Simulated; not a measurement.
# The cost of calculations on In33P32

The system is a supercell of composition In33P32 with a charge of +2 per cell. A run at the HSE06 level (65 atoms, 1×1×1 shifted k mesh) took 56 s, on one NVIDIA H100 GPU and 11 threads of an AMD EPYC 7R13 (Zen 3). Every run below took under a minute.

Cell: 65 atoms, edges of 11.756 Å, angles of 90°, 25.00 Å³ per atom. Single points with forces and populations, run with an electronic-structure code. Settings: spin-polarised.
- PBE (plane waves to 420 eV with PAW; 1×1×1 shifted mesh; symmetry off; also analysis of states): 40 s on one NVIDIA H100 GPU and 2 threads of an AMD EPYC 7R13 (Zen 3); gap 0.13 eV, largest force 0.094 eV/Å, net moment 1.00 μB
- PBEsol (plane waves to 420 eV with PAW; 2×2×2 shifted mesh): 24 s on one NVIDIA H100 GPU and 2 threads of an AMD EPYC 7R13 (Zen 3); gap 0.11 eV, largest force 0.070 eV/Å, net moment 0.99 μB
- r²SCAN (plane waves to 500 eV with PAW; 1×1×1 shifted mesh; symmetry off; also fields on a grid and analysis of states): 13 s on one NVIDIA H100 GPU and 11 threads of an AMD EPYC 7R13 (Zen 3); gap 0.24 eV, largest force 0.091 eV/Å, net moment 1.00 μB
- HSE06 (plane waves to 420 eV with PAW; 1×1×1 shifted mesh; symmetry off; also analysis of states): 56 s on one NVIDIA H100 GPU and 11 threads of an AMD EPYC 7R13 (Zen 3); largest force 0.120 eV/Å

No ratio to PBE is drawn for r²SCAN or HSE06, since the runs differ in hardware or settings. At one k point in this cell, the results of HSE06 may be off.

The HSE06 run was launched with `dft run in.yaml --threads 11 --pin off --max-ram 161500MiB --runs-dir r --events-out ev --progress --plain --backend cuda --devices 0, --max-vram 75GiB`.

Each time is the wall time of a single run on a host shared with other jobs, which makes it rough. Other jobs may have used the GPU too. The times of the program are those of a development build of December 2026. With spin, its times can include a search for a lower state. Gaps lie between the cell's highest filled and lowest empty level on the k mesh. The results hold for the settings shown, and need not be converged.
